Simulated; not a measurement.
# How long does CCSD(T) take for CH4AlSi?

CH4AlSi (SMILES [AlH2][C-]=[SiH2]) has 7 atoms, and is taken here with a charge of −1 and with spin multiplicity 1. A run at the CCSD(T)/def2-TZVPPD level (201 basis functions) finished in 30 s, on 2 threads of an Intel Xeon Platinum 8175M (Skylake).

Neighbour distances: Si–C 1.67 Å, Al–C 1.82 Å, Si–H 1.51 Å, Al–H 1.62 Å. Single points, computed with an electronic-structure code. Settings: def2-TZVPPD (201 functions). Each run used 2 threads of an Intel Xeon Platinum 8175M (Skylake).
- PBE-D4: 2.6 s; energy −572.06428 hartree
- r²SCAN-D4: 4.1 s; energy −572.32443 hartree
- B3LYP-D4: 3.7 s; energy −572.46467 hartree
- PBE0-D4: 3.3 s; energy −572.11343 hartree, HOMO–LUMO gap 4.05 eV
- ωB97M-V: 10 s; energy −572.33468 hartree
- CCSD(T) (11 frozen orbitals): 30 s; energy −571.42962 hartree, correlation energy −0.44440 hartree

At the same numerical settings on the same kind of machine, r²SCAN-D4 took about 1.6 times as long as PBE-D4, ωB97M-V about 3.8 times and CCSD(T) about 11 times.

The CCSD(T) run was launched with `dft run in.yaml --threads 2 --pin off --events-out ev --progress --plain --max-ram 4352MiB`.

Times are wall-clock times, each measured once on a shared host, where other jobs can slow it. The program was a development build of December 2026, and later builds may differ in speed. Unless noted, its times include a search for a lower state from other starts. Results belong to these settings; their convergence is not shown here.
